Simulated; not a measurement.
C2H12OSi3: results and run times by method

C2H12OSi3 (SMILES C[SiH](C)O[SiH2][SiH3]) has 18 atoms, and is taken here as neutral and with spin multiplicity 1. A run at the CCSD(T)/def2-SVP level (156 basis functions) needed 11 s, on 4 threads of an Intel Xeon 6975P-C (Granite Rapids). Every run below took under a minute.

Neighbour distances include: Si–Si 2.36 Å, Si–O 1.66 to 1.67 Å, Si–C 1.88 Å, Si–H 1.49 to 1.50 Å. Single points, computed with an electronic-structure code. Hardware for each run: 4 threads of an Intel Xeon 6975P-C (Granite Rapids).

Method   Basis                       Energy (hartree)  Correlation energy (hartree)  Wall time  Notes
MP2      def2-TZVPP (387 functions)  −1025.56415       −0.96554                      7.5 s      18 frozen orbitals
CCSD(T)  def2-SVP (156 functions)    −1024.98129       −0.88287                      11 s       18 frozen orbitals

No ratio is drawn from the two times, since the runs differ in settings.

Another geometry was used too. Neighbour distances include: Si–Si 2.30 Å, Si–O 1.63 Å, Si–C 1.90 Å, Si–H 1.47 Å. Single point, run with an electronic-structure code. Settings: def2-SVP (156 functions); no search from other starts. r²SCAN-D4 took 1.1 s on 4 threads of an Intel Xeon 6975P-C (Granite Rapids). Result: energy −1026.65935 hartree.

The CCSD(T)/def2-SVP run was launched with:
    dft run input.yaml --threads 4 --pin off --max-ram 7830MiB --events-out events.jsonl --progress --plain --runs-dir runs

Times are wall-clock times, each measured once on a shared host, where other jobs can slow it. The program was a development build of December 2026, and later builds may differ in speed. Unless noted, its times include a search for a lower state from other starts. Results belong to these settings; their convergence is not shown here.
